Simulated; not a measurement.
# What PBE and PBE0 cost for CH6O4Si

CH6O4Si has 12 atoms, and is taken here with a charge of −1 and with spin multiplicity 2. A run at the PBE0/def2-SVPD level (184 basis functions) took 6.0 s, on 2 threads of an Arm Neoverse V2. Every run below took under a minute.

Neighbour distances: Si–O 1.64 to 1.65 Å, C–O 1.40 Å, O–H 0.96 Å, C–H 1.10 Å. Single point, run with an electronic-structure code. Settings: def2-SVPD (184 functions); unrestricted; no search from other starts. PBE0 took 6.0 s on 2 threads of an Arm Neoverse V2. Result: energy −631.44879 hartree.

Another geometry was used too. Neighbour distances: Si–O 1.63 Å, C–O 1.41 Å, O–H 0.96 Å, C–H 1.09 to 1.10 Å. Single point with forces, run with an electronic-structure code. Settings: cc-pVTZ-DK (268 functions); unrestricted. PBE took 26 s on 4 threads of an Arm Neoverse V2. Result: energy −632.69434 hartree.

The PBE0/def2-SVPD run was launched with `dft run input.yaml --threads 2 --pin off --max-ram 5220MiB --events-out events.jsonl --progress --plain --runs-dir runs`.

Times are wall-clock times, each measured once on a host shared with other jobs, which makes it rough. The times of the program are those of a development build of December 2026. Unless noted, its times include a search for a lower state from other starts. Results belong to these settings; their convergence is not shown here.
